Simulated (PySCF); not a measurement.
# C8H7ClO at 2 levels of theory: results, times and hardware

C8H7ClO (SMILES Oc1c(Cl)ccc2c1CC2) has 17 atoms, and is taken here as neutral and with spin multiplicity 1. An NMR calculation at the PBE0/pcSseg-1 level (212 basis functions) needed 30 s in PySCF, on 1 thread of an AMD EPYC 7B13 (Zen 3). Every run below took under a minute.

Neighbour distances include: C–Cl 1.75 Å, C–O 1.35 Å, C–C 1.37 to 1.55 Å, O–H 0.97 Å. NMR calculations, run with PySCF 2.14.0 (with in-house routines). Settings: pcSseg-1 (212 functions); density fitting. Hardware for each run: 1 thread of an AMD EPYC 7B13 (Zen 3).
- PBE0 (also field gradients): 30 s; mean C shielding 77.1 ppm, mean H shielding 26.99 ppm, HOMO–LUMO gap 6.44 eV
- mPW1PW91 (continuum solvent, chloroform): 29 s; mean C shielding 75.9 ppm, mean H shielding 26.88 ppm, HOMO–LUMO gap 6.47 eV

No ratio is drawn from the two times, since the runs differ in settings.

Times are wall-clock times, each measured once on a host shared with other jobs, which makes it rough. Results belong to these settings; their convergence is not shown here.
